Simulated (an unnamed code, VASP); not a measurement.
# The cost of calculations on Hf16HO32

The system is a supercell of composition Hf16HO32 with a charge of +1 per cell. A run at the HSE06 level (49 atoms, 1×1×1 shifted k mesh) took 21 s in the unnamed code, on one NVIDIA H100 GPU and 4 threads of an AMD EPYC 7R13 (Zen 3).

Cell: 49 atoms, edges of 10.192, 10.353 and 5.271 Å, angles of 90°, 99.6° and 90°, 11.19 Å³ per atom. Single points with forces, populations and analysis of states, computed with the unnamed code. Settings: a 1×1×1 shifted k mesh; no spin polarisation; symmetry off. Hardware for each run: one NVIDIA H100 GPU and 4 threads of an AMD EPYC 7R13 (Zen 3).

| Method | Basis | Gap (eV) | Largest force (eV/Å) | Wall time |
| --- | --- | --- | --- | --- |
| r²SCAN | PAW, 500 eV | 5.04 | 0.516 | 4.2 s |
| HSE06 | PAW, 420 eV | 6.20 | 0.671 | 21 s |

No ratio is drawn from the two times, since the runs differ in settings. The forces show that the atoms are well away from equilibrium.

The cell is the same as above. Single point with forces, stress and fields on a grid, run with VASP 6.6.1. Settings: plane waves to 520 eV with PAW (H, Hf_pv, O); a 1×1×1 shifted k mesh; no spin polarisation; symmetry off; PBEsol. Result: largest force 0.126 eV/Å.

A busy host probably lengthened the run of PBEsol.

The HSE06 run was launched with `dft run in.yaml --threads 4 --pin off --max-ram 42750MiB --runs-dir r --events-out ev --progress --plain --backend cuda --devices 0, --max-vram 37GiB`.

Times are wall-clock times, each measured once on a shared host, where other jobs can slow it. Other jobs may have used the GPU too. The times of the unnamed code are those of a development build of December 2026. Gaps lie between the cell's highest filled and lowest empty level on the k mesh. The 1×1×1 mesh is coarse, and a denser one would cost more. Results belong to these settings; their convergence is not shown here.
